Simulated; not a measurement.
The cost of calculations on CH6MgSi

CH6MgSi (SMILES C[SiH2][MgH]) has 9 atoms, and is taken here as neutral and with spin multiplicity 1. A run at the CCSD(T)/def2-TZVPP level (189 basis functions) finished in 60 s, on 2 threads of an Arm Neoverse V1. Every run below took under five minutes.

Neighbour distances include: Mg–Si 2.59 Å, Si–C 1.89 Å, Si–H 1.50 Å, Mg–H 1.71 Å. Single points, computed with an electronic-structure code. Settings: def2-TZVPP (189 functions). Each run used 2 threads of an Arm Neoverse V1.

Method     Energy (hartree)  Correlation energy (hartree)  HOMO–LUMO gap (eV)  Wall time  Notes
PBE-D4     −530.95140        –                             –                   2.1 s
r²SCAN-D4  −531.20569        –                             –                   4.7 s
B3LYP-D4   −531.34980        –                             –                   2.7 s
PBE0-D4    −531.01046        –                             5.50                3.0 s
ωB97M-V    −531.21401        –                             –                   10 s
CCSD(T)    −530.48760        −0.58053                      –                   60 s       7 frozen orbitals

On like hardware and at like settings, r²SCAN-D4 took about 2.3 times as long as PBE-D4, ωB97M-V about 4.9 times and CCSD(T) about 29 times.

Neighbour distances at the start include: Mg–Si 2.48 Å, Si–C 1.92 Å, Si–H 1.49 Å, Mg–H 1.71 Å. Geometry optimisations, run with an electronic-structure code.

Method     Basis                      Energy (hartree)  Dipole (D)  Wall time  Hardware
PBE        cc-pVDZ (80 functions)     −530.91194        0.67        28 s       1 thread, Arm Neoverse V1
r²SCAN-D4  def2-SVP (80 functions)    −530.98807        0.62        15 s       2 threads, Intel Xeon Platinum 8488C (Sapphire Rapids)
PBE0-D4    def2-TZVP (136 functions)  −531.00896        0.64        31 s       2 threads, Arm Neoverse V1

No ratio to PBE/cc-pVDZ is drawn for r²SCAN-D4/def2-SVP or PBE0-D4/def2-TZVP, since the runs differ in hardware and settings.

The CCSD(T)/def2-TZVPP run was launched with:
    dft run in.yaml --threads 2 --pin off --events-out ev --progress --plain --max-ram 4352MiB

Times are wall-clock times, each measured once on a host shared with other jobs, which makes it rough. The times of the program are those of a development build of December 2026. Unless noted, its times include a search for a lower state from other starts. The results hold for the settings shown, and need not be converged.
